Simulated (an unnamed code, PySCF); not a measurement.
# CH2OS: results and run times by method

CH2OS (SMILES C=S=O) has 5 atoms, and is taken here as neutral and with spin multiplicity 1.

Neighbour distances: S–O 1.46 Å, C–S 1.63 Å, C–H 1.07 Å. Single points, run with the unnamed code. Each run used 1 thread of an AMD EPYC (Zen 3).
- r²SCAN-D4 (def2-SVP, 56 functions; no search from other starts): 2.3 s; energy −512.35110 hartree
- HF (STO-3G, 21 functions): 0.48 s; energy −505.36857 hartree

No ratio is drawn from the two times, since the runs differ in settings.

Another geometry was used too. Neighbour distances: S–O 1.48 Å, C–S 1.61 Å, C–H 1.09 Å. Single point, computed with PySCF 2.14.0 (with in-house routines). Settings: def2-TZVPD (141 functions); density fitting; PBE0-D3(BJ). Result: energy −512.47364 hartree, HOMO–LUMO gap 5.54 eV, dipole 3.14 D.

The r²SCAN-D4/def2-SVP run was launched with `dft run input.yaml --threads 1 --pin off --max-ram 2610MiB --events-out events.jsonl --progress --plain --runs-dir runs`.

Each time is the wall time of a single run on a host shared with other jobs, which makes it rough. The unnamed code was a development build of December 2026, and later builds may differ in speed. Unless noted, its times include a search for a lower state from other starts. Results belong to these settings; their convergence is not shown here.
